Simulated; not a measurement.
# CuTeOF at 2 levels of theory: results, times and hardware

CuTeOF has 4 atoms, and is taken here as neutral and with spin multiplicity 3, which need not be its ground state. A run at the CCSD(T)/def2-TZVP level (157 basis functions) took 5.9 min, on 2 threads of an Arm Neoverse V1. Every run below took under ten minutes.

Neighbour distances: Cu–Te 2.68 Å, Te–O 1.95 Å, Cu–F 1.73 Å, Cu–O 1.82 Å. Single points, run with an electronic-structure code. Settings: unrestricted; core potential. Each run used 2 threads of an Arm Neoverse V1.
- PBE0 (def2-TZVPD, 187 functions; also forces): 20 s; energy −2083.29518 hartree, dipole 5.15 D
- CCSD(T) (def2-TZVP, 157 functions; 11 frozen orbitals): 5.9 min; energy −2081.85105 hartree, correlation energy −1.50444 hartree

No ratio is drawn from the two times, since the runs differ in settings. The T1 diagnostic reaches 0.055, so coupled cluster is less dependable here than usual.

The CCSD(T)/def2-TZVP run was launched with `dft run input.yaml --threads 2 --pin off --max-ram 4350MiB --events-out events.jsonl --progress --plain --runs-dir runs`.

Times are wall-clock times, each measured once on a host shared with other jobs, which makes it rough. The program was a development build of December 2026, and later builds may differ in speed. Unless noted, its times include a search for a lower state from other starts. The results hold for the settings shown, and need not be converged.
